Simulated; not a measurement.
# What PBE and r²SCAN cost for Nb4P4

The system is a slab of composition Nb4P4. A run at the r²SCAN level (8 atoms, 8×8×1 k mesh) finished in 28 s, on 4 threads of an Arm Neoverse V2. Every run below took under a minute.

Cell: 8 atoms, edges of 3.325, 3.325 and 23.535 Å, angles of 90°. Single points with forces and bands on a path, computed with an electronic-structure code. Settings: an 8×8×1 k mesh; no spin polarisation. Each run used 4 threads of an Arm Neoverse V2.

| Method | Basis | Gap (eV) | Largest force (eV/Å) | Wall time |
| --- | --- | --- | --- | --- |
| BLYP | PAW, 420 eV | none | 0.678 | 15 s |
| PBE | PAW, 420 eV | none | 0.962 | 14 s |
| r²SCAN | PAW, 500 eV | none | 1.035 | 28 s |

No ratio to PBE is drawn for r²SCAN, since the runs differ in settings. The forces show that the atoms are well away from equilibrium.

The r²SCAN run was launched with `dft run input.yaml --threads 4 --pin off --max-ram 11264MiB --backend cpu --events-out ev --progress --plain --runs-dir out`.

Each time is the wall time of a single run on a shared host, where other jobs can slow it. The times of the program are those of a development build of December 2026. The results hold for the settings shown, and need not be converged.
